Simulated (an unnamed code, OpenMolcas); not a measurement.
# How long does CCSD(T) take for C2H6OS?

C2H6OS has 10 atoms, and is taken here as neutral and with spin multiplicity 1. A run at the CCSD(T)/cc-pV(Q+d)Z level (409 basis functions) took 12 s in the unnamed code, on one NVIDIA H100 GPU and 2 threads of an AMD EPYC 7R13 (Zen 3).

Neighbour distances: S–O 1.51 Å, C–S 1.81 Å, C–H 1.09 Å. Single points, computed with the unnamed code.

| Method | Basis | Energy (hartree) | Correlation energy (hartree) | HOMO–LUMO gap (eV) | Wall time | Hardware | Notes |
| --- | --- | --- | --- | --- | --- | --- | --- |
| LDA | cc-pV(Q+d)Z (409 functions) | −550.64444 | – | – | 4.3 s | 1 × NVIDIA H100 + 2 threads, AMD EPYC 7R13 (Zen 3) |  |
| PBE | cc-pV(Q+d)Z (409 functions) | −552.94816 | – | 5.17 | 4.7 s | 1 × NVIDIA H100 + 2 threads, AMD EPYC 7R13 (Zen 3) |  |
| r²SCAN | cc-pV(Q+d)Z (409 functions) | −553.19517 | – | – | 4.3 s | 1 × NVIDIA H100 + 2 threads, AMD EPYC 7R13 (Zen 3) |  |
| HF | cc-pV(Q+d)Z (409 functions) | −551.67342 | – | – | 28 s | 1 thread, AMD EPYC 7R13 (Zen 3) | unrestricted |
| B3LYP | cc-pV(Q+d)Z (409 functions) | −553.32879 | – | – | 4.3 s | 1 × NVIDIA H100 + 2 threads, AMD EPYC 7R13 (Zen 3) |  |
| PBE0 | cc-pV(Q+d)Z (409 functions) | −552.98779 | – | 7.35 | 6.5 s | 1 × NVIDIA H100 + 2 threads, AMD EPYC 7R13 (Zen 3) |  |
| ωB97M-V | cc-pV(Q+d)Z (409 functions) | −553.20969 | – | 10.86 | 9.0 s | 1 × NVIDIA H100 + 2 threads, AMD EPYC 7R13 (Zen 3) |  |
| B2PLYP | cc-pV(Q+d)Z (409 functions) | −553.06954 | – | – | 6.5 s | 1 × NVIDIA H100 + 2 threads, AMD EPYC 7R13 (Zen 3) | 8 frozen orbitals |
| RPA@PBE | cc-pV(Q+d)Z (409 functions) | −553.00757 | −1.38892 | – | 9.0 s | 1 × NVIDIA H100 + 2 threads, AMD EPYC 7R13 (Zen 3) | 8 frozen orbitals |
| MRCISD+Q(8,8) | cc-pV(D+d)Z (95 functions) | −552.24283 | – | – | 22 s | 1 × NVIDIA H100 + 2 threads, AMD EPYC 7R13 (Zen 3) | frozen core |
| CCSD(T) | cc-pV(Q+d)Z (409 functions) | −552.57964 | −0.90621 | – | 12 s | 1 × NVIDIA H100 + 2 threads, AMD EPYC 7R13 (Zen 3) | 8 frozen orbitals |
| BCCD(T) | cc-pV(Q+d)Z (409 functions) | −552.58010 | −0.90667 | – | 73 s | 1 × NVIDIA H100 + 2 threads, AMD EPYC 7R13 (Zen 3) | 8 frozen orbitals |
| CCSDT(Q) | cc-pV(D+d)Z (95 functions) | −552.26045 | −0.68832 | – | 61 s | 1 × NVIDIA H100 + 2 threads, AMD EPYC 7R13 (Zen 3) | 8 frozen orbitals |
| CCSDTQ | STO-3G (30 functions) | −545.39424 | −0.23768 | – | 2.0 min | 1 thread, AMD EPYC 7R13 (Zen 3) | 8 frozen orbitals |

No ratio to PBE/cc-pV(Q+d)Z is drawn for the higher levels, because of different hardware or settings or a GPU on a shared host.

Another geometry was used too. Neighbour distances: S–O 1.48 Å, C–S 1.80 Å, C–H 1.09 Å. Single points, computed with OpenMolcas 26.06. Settings: def2-SVP (90 functions). Each one ran with 1 thread of an Arm Neoverse V1.

| Method | Energy (hartree) | Correlation energy (hartree) | HOMO–LUMO gap (eV) | Dipole (D) | Notes |
| --- | --- | --- | --- | --- | --- |
| PBE | −552.57730 | – | 5.52 | 3.55 | also forces |
| r²SCAN | −552.82435 | – | 6.07 | 3.81 | also forces |
| HF | −551.30367 | – | 14.22 | 4.62 | also forces |
| PBE0 | −552.62206 | – | 7.93 | 3.91 | also forces |
| B2PLYP | −552.62834 | – | – | – | 8 frozen orbitals |
| MP2 | −551.91848 | −0.61481 | – | – | 8 frozen orbitals |
| CCSD(T) | −551.98168 | −0.67801 | – | – | 8 frozen orbitals |

MP2 gives 91 % of the correlation energy of CCSD(T).

Neighbour distances at the start: S–O 1.52 Å, C–S 1.85 Å, C–H 1.11 Å. Geometry optimisations, computed with the unnamed code.

| Method | Basis | Energy (hartree) | Dipole (D) | Wall time | Hardware | Notes |
| --- | --- | --- | --- | --- | --- | --- |
| PBE-D4 | def2-SVP (90 functions) | −552.58802 | 3.58 | 9.3 s | 4 threads, Intel Xeon at 2.5 GHz (Skylake/Cascade Lake) |  |
| r²SCAN-D4 | def2-TZVPP (219 functions) | −553.17929 | 3.85 | 13 s | 4 threads, Intel Xeon 6975P-C (Granite Rapids) |  |
| B3LYP-D4 | def2-TZVPP (219 functions) | −553.32232 | 3.94 | 14 s | 4 threads, Intel Xeon 6975P-C (Granite Rapids) |  |
| B2PLYP | def2-TZVPP (219 functions) | −553.03456 | – | 2.7 min | 4 threads, Intel Xeon at 2.5 GHz (Skylake/Cascade Lake) | 8 frozen orbitals |

No ratio to PBE-D4/def2-SVP is drawn for r²SCAN-D4/def2-TZVPP, B3LYP-D4/def2-TZVPP or B2PLYP/def2-TZVPP, since the runs differ in hardware or settings.

The CCSD(T)/cc-pV(Q+d)Z run was launched with `dft run in.yaml --threads 2 --pin off --events-out ev --progress --plain --max-ram 34560MiB --backend cuda --devices 0, --max-vram 37GiB`.

Each time is the wall time of a single run on a host shared with other jobs, which makes it rough. Other jobs may have used the GPU too. The times of the unnamed code are those of a development build of December 2026. Unless noted, its times include a search for a lower state from other starts. Results belong to these settings; their convergence is not shown here.
